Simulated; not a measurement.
# The cost of calculations on CH6GeS

CH6GeS (SMILES S[CH2][GeH3]) has 9 atoms, and is taken here as neutral and with spin multiplicity 1. A run at the CCSD(T)/def2-TZVPP level (205 basis functions) finished in 2.1 min, on 2 threads of an Arm Neoverse V1. Every run below took under five minutes.

Neighbour distances include: Ge–C 1.96 Å, C–S 1.81 Å, Ge–H 1.53 to 1.54 Å, S–H 1.34 Å. Single points, run with an electronic-structure code. Hardware for each run: 2 threads of an Arm Neoverse V1.

| Method | Basis | Energy (hartree) | Correlation energy (hartree) | HOMO–LUMO gap (eV) | Dipole (D) | Wall time | Notes |
| --- | --- | --- | --- | --- | --- | --- | --- |
| BLYP-D4 | def2-TZVPP (205 functions) | −2516.95669 | – | 4.70 | – | 2.9 s |  |
| revPBE-D4 | def2-TZVPP (205 functions) | −2516.69737 | – | 4.81 | – | 3.0 s |  |
| B97M-V | def2-TZVPP (205 functions) | −2516.43862 | – | 5.29 | – | 14 s |  |
| r²SCAN-D4 | def2-TZVPP (205 functions) | −2516.86207 | – | 5.34 | 1.20 | 7.5 s | also forces |
| HSE06-D4 | def2-TZVPP (205 functions) | −2516.46595 | – | 6.08 | – | 5.0 s |  |
| PBE0-D4 | def2-TZVPP (205 functions) | −2516.47632 | – | 6.85 | – | 4.4 s |  |
| r²SCANh-D4 | def2-TZVPP (205 functions) | −2516.85149 | – | 6.10 | – | 8.0 s |  |
| PBE-QIDH | def2-TZVPP (205 functions) | −2516.05470 | – | – | – | 8.0 s | 15 frozen orbitals |
| MP2 | def2-QZVPP (396 functions) | −2515.24445 | −0.91543 | – | – | 37 s | 15 frozen orbitals |
| RPA@PBE | def2-TZVPP (205 functions) | −2515.27526 | −1.05406 | – | – | 6.5 s | 15 frozen orbitals |
| CCSD(T) | def2-TZVPP (205 functions) | −2514.96529 | −0.69192 | – | – | 2.1 min | 15 frozen orbitals |

At the same numerical settings on the same kind of machine, PBE-QIDH/def2-TZVPP took about 2.8 times as long as BLYP-D4/def2-TZVPP, RPA@PBE/def2-TZVPP about 2.2 times and CCSD(T)/def2-TZVPP about 44 times. No ratio to BLYP-D4/def2-TZVPP is drawn for r²SCAN-D4/def2-TZVPP or MP2/def2-QZVPP, since the runs differ in settings.

The CCSD(T)/def2-TZVPP run was launched with `dft run in.yaml --threads 2 --pin off --events-out ev --progress --plain --max-ram 4352MiB`.

Each time is the wall time of a single run on a host shared with other jobs, which makes it rough. The program was a development build of December 2026, and later builds may differ in speed. Unless noted, its times include a search for a lower state from other starts. Results belong to these settings; their convergence is not shown here.
